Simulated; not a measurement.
# Timings for C3H3ClO2Zn: PBE0 and MP2

C3H3ClO2Zn has 10 atoms, and is taken here with a charge of −1 and with spin multiplicity 2. A run at the MP2/cc-pVTZ level (294 basis functions) finished in 3.8 min, on 4 threads of an Arm Neoverse V1. Every run below took under five minutes.

Neighbour distances include: Zn–Cl 2.12 Å, Zn–O 1.94 Å, C–O 1.26 Å, C–C 1.40 Å. Single point, run with an electronic-structure code. Settings: def2-SVPD (191 functions); unrestricted; no search from other starts. PBE0 took 9.9 s on 2 threads of an Arm Neoverse V2. Result: energy −2505.02359 hartree.

Another geometry was used too. Neighbour distances include: Zn–Cl 2.11 Å, Zn–O 1.94 Å, C–O 1.26 Å, C–C 1.39 Å. Single point with forces, run with an electronic-structure code. Settings: cc-pVTZ (294 functions); unrestricted. MP2 (15 frozen orbitals) took 3.8 min on 4 threads of an Arm Neoverse V1. Result: energy −2504.63547 hartree, correlation energy −2.00306 hartree.

⟨S²⟩ of the unrestricted determinant reaches 0.91, against 0.75 for a pure spin state.

The MP2/cc-pVTZ run was launched with `dft run in.yaml --threads 4 --pin off --events-out ev --progress --plain --max-ram 11315MiB`.

Times are wall-clock times, each measured once on a shared host, where other jobs can slow it. The times of the program are those of a development build of December 2026. Unless noted, its times include a search for a lower state from other starts. The results hold for the settings shown, and need not be converged.
